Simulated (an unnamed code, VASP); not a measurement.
# TiTe2: results and run times by method

The system is a crystal of composition TiTe2. A run at the HSE06 level (6 atoms, 6×6×2 k mesh) finished in 2.9 h in VASP, with 1 MPI rank on an Intel Xeon (Emerald Rapids).

Cell: 6 atoms, space group P6_3/mmc, edges of 3.759, 3.759 and 13.708 Å, angles of 90°, 90° and 120°, 27.96 Å³ per atom. Single points with forces and stress, run with VASP 6.6.1. Settings: a 6×6×2 k mesh; no spin polarisation.

| Method | Basis | Gap (eV) | Pressure (GPa) | Largest force (eV/Å) | Wall time | Hardware | Notes |
| --- | --- | --- | --- | --- | --- | --- | --- |
| PBEsol | PAW (Te, Ti_sv), 500 eV | none | −1.8 | 0.027 | 78 s | 1 MPI rank, AMD EPYC (Zen 5) | also fields on a grid |
| HSE06 | PAW (Te, Ti_sv), 400 eV | none | −0.3 | 0.215 | 2.9 h | 1 MPI rank, Intel Xeon (Emerald Rapids) |  |

No cost ratio is given, since the runs differ in hardware and settings. The time of HSE06 includes a first step with PBE, which took 43 s.

Starting cell: 6 atoms, space group P6_3/mmc, edges of 3.706, 3.706 and 13.308 Å, angles of 90°, 90° and 120°, 26.38 Å³ per atom. Relaxation of cell and atoms, run with the unnamed code. Further output: fields on a grid. Settings: plane waves to 500 eV with PAW; a 12×12×2 k mesh; no spin polarisation. r²SCAN+rVV10 result: relaxed volume 27.97 Å³/atom, no gap.

Each step of the HSE06 run was launched with `mpirun -np 1 vasp_std > vasp.out`.

Each time is the wall time of a single run on a host shared with other jobs, which makes it rough. The results hold for the settings shown, and need not be converged.
